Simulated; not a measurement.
# What PBE and PBE0 cost for Cd6S5

Cd6S5 has 11 atoms, and is taken here with a charge of +1 and with spin multiplicity 2. A run at the PBE0-D4/def2-SVP level (276 basis functions) needed 43 s, on 4 threads of an Arm Neoverse V1. Every run below took under a minute.

Neighbour distances: Cd–Cd 2.92 to 3.52 Å, Cd–S 2.37 to 3.08 Å, S–S 2.13 to 2.14 Å. Single points, run with an electronic-structure code. Settings: def2-SVP (276 functions); unrestricted; no search from other starts; core potential. Hardware for each run: 4 threads of an Arm Neoverse V1.

| Method | Energy (hartree) | Wall time | Notes |
| --- | --- | --- | --- |
| PBE-D4 | −2995.92950 | 28 s | started from an earlier run |
| BHLYP-D4 | −2996.19715 | 43 s | started from an earlier run |
| PBE0-D4 | −2996.01385 | 43 s |  |

No ratio to PBE-D4 is drawn for BHLYP-D4 or PBE0-D4, because of different settings or a start from an earlier run.

The PBE0-D4 run was launched with `dft run in.yaml --threads 4 --pin off --events-out ev --progress --plain --max-ram 6963MiB`.

Times are wall-clock times, each measured once on a shared host, where other jobs can slow it. The program was a development build of December 2026, and later builds may differ in speed. Results belong to these settings; their convergence is not shown here.
